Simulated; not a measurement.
# How long does CCSD(T) take for CH7BGeS?

CH7BGeS (SMILES CS[BH][GeH3]) has 11 atoms, and is taken here as neutral and with spin multiplicity 1. A run at the CCSD(T)/def2-TZVPP level (250 basis functions) finished in 3.4 min, on 4 threads of an Arm Neoverse V1. Every run below took under five minutes.

Neighbour distances include: B–Ge 2.06 Å, C–S 1.81 Å, B–S 1.75 Å, Ge–H 1.54 Å. Single points, run with an electronic-structure code. Each run used 4 threads of an Arm Neoverse V1.

| Method | Basis | Energy (hartree) | Correlation energy (hartree) | HOMO–LUMO gap (eV) | Dipole (D) | Wall time | Notes |
| --- | --- | --- | --- | --- | --- | --- | --- |
| PBE-D4 | def2-TZVPP (250 functions) | −2541.81715 | – | 4.52 | 2.52 | 2.9 s | also forces |
| r²SCAN-D4 | def2-TZVPP (250 functions) | −2542.32631 | – | 4.98 | 2.54 | 6.0 s | also forces |
| PBE0-D4 | def2-TZVPP (250 functions) | −2541.92178 | – | 6.52 | – | 3.9 s |  |
| ωB97M-V | def2-TZVPP (250 functions) | −2542.21298 | – | 10.63 | 2.48 | 14 s | also forces |
| ωB97X-V | def2-TZVPP (250 functions) | −2542.13812 | – | 10.94 | – | 9.0 s |  |
| B2PLYP | def2-TZVPP (250 functions) | −2541.83728 | – | – | – | 7.0 s | 16 frozen orbitals |
| MP2 | def2-QZVPP (483 functions) | −2540.64323 | −1.01995 | – | – | 28 s | 16 frozen orbitals |
| CCSD(T) | def2-TZVPP (250 functions) | −2540.37289 | −0.80579 | – | – | 3.4 min | 16 frozen orbitals |

On like hardware and at like settings, r²SCAN-D4/def2-TZVPP took about 2.1 times as long as PBE-D4/def2-TZVPP, and ωB97M-V/def2-TZVPP about 4.6 times. No ratio to PBE-D4/def2-TZVPP is drawn for the other higher levels, since the runs differ in settings.

The CCSD(T)/def2-TZVPP run was launched with `dft run in.yaml --threads 4 --pin off --events-out ev --progress --plain --max-ram 10444MiB`.

Times are wall-clock times, each measured once on a shared host, where other jobs can slow it. The times of the program are those of a development build of December 2026. Unless noted, its times include a search for a lower state from other starts. The results hold for the settings shown, and need not be converged.
